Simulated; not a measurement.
# What HF and r²SCAN cost for CH2Al2F

CH2Al2F has 6 atoms, and is taken here with a charge of +1 and with spin multiplicity 3, which need not be its ground state. A run at the r²SCAN-D4/def2-SVP level (74 basis functions) needed 4.5 s, on 1 thread of an AMD EPYC 7R43 (Zen 3). Every run below took under ten seconds.

Neighbour distances: Al–Al 2.61 Å, Al–F 1.73 to 2.13 Å, Al–C 1.93 Å, C–H 1.09 Å. Single points, computed with an electronic-structure code. Settings: unrestricted. Each one ran with 1 thread of an AMD EPYC 7R43 (Zen 3).
- r²SCAN-D4 (def2-SVP, 74 functions; no search from other starts): 4.5 s; energy −623.34410 hartree
- HF (STO-3G, 30 functions): 0.41 s; energy −614.46620 hartree

No cost ratio is given, since the runs differ in settings.

The r²SCAN-D4/def2-SVP run was launched with `dft run input.yaml --threads 1 --pin off --max-ram 2610MiB --events-out events.jsonl --progress --plain --runs-dir runs`.

Each time is the wall time of a single run on a shared host, where other jobs can slow it. The times of the program are those of a development build of December 2026. Unless noted, its times include a search for a lower state from other starts. Results belong to these settings; their convergence is not shown here.
